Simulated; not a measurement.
# Al47SiO72 at 2 levels of theory: results, times and hardware

The system is a supercell of composition Al47SiO72 with a charge of +1 per cell. A run at the HSE06 level (120 atoms, 1×1×1 shifted k mesh) took 34 s, on one NVIDIA GB300 GPU and 8 threads of an Arm Neoverse V2.

Cell: 120 atoms, edges of 9.548, 9.548 and 13.014 Å, angles of 90°, 90° and 120°, 8.56 Å³ per atom. Single point with forces, populations and analysis of states, run with an electronic-structure code. Settings: plane waves to 420 eV with PAW; a 1×1×1 shifted k mesh; no spin polarisation; symmetry off. HSE06 took 34 s on one NVIDIA GB300 GPU and 8 threads of an Arm Neoverse V2. Result: gap 8.99 eV, largest force 0.170 eV/Å.

Starting cell: 120 atoms, edges of 9.548, 9.548 and 13.014 Å, angles of 90°, 90° and 120°, 8.56 Å³ per atom. Its atoms' positions may differ from those above. Relaxation of the atoms, run with an electronic-structure code. Further output: populations. Settings: plane waves to 420 eV with PAW; a 1×1×1 shifted k mesh; no spin polarisation; symmetry off. PBEsol took 9.3 s on one NVIDIA GB300 GPU and 8 threads of an Arm Neoverse V2. Result: gap 6.97 eV.

The HSE06 run was launched with `dft run in.yaml --threads 8 --pin off --max-ram 118750MiB --runs-dir r --events-out ev --progress --plain --backend cuda --devices 0,`.

Times are wall-clock times, each measured once on a host shared with other jobs, which makes it rough. Other jobs may have used the GPU too. The program was a development build of December 2026, and later builds may differ in speed. Gaps lie between the cell's highest filled and lowest empty level on the k mesh. The 1×1×1 mesh is coarse, and a denser one would cost more. Results belong to these settings; their convergence is not shown here.
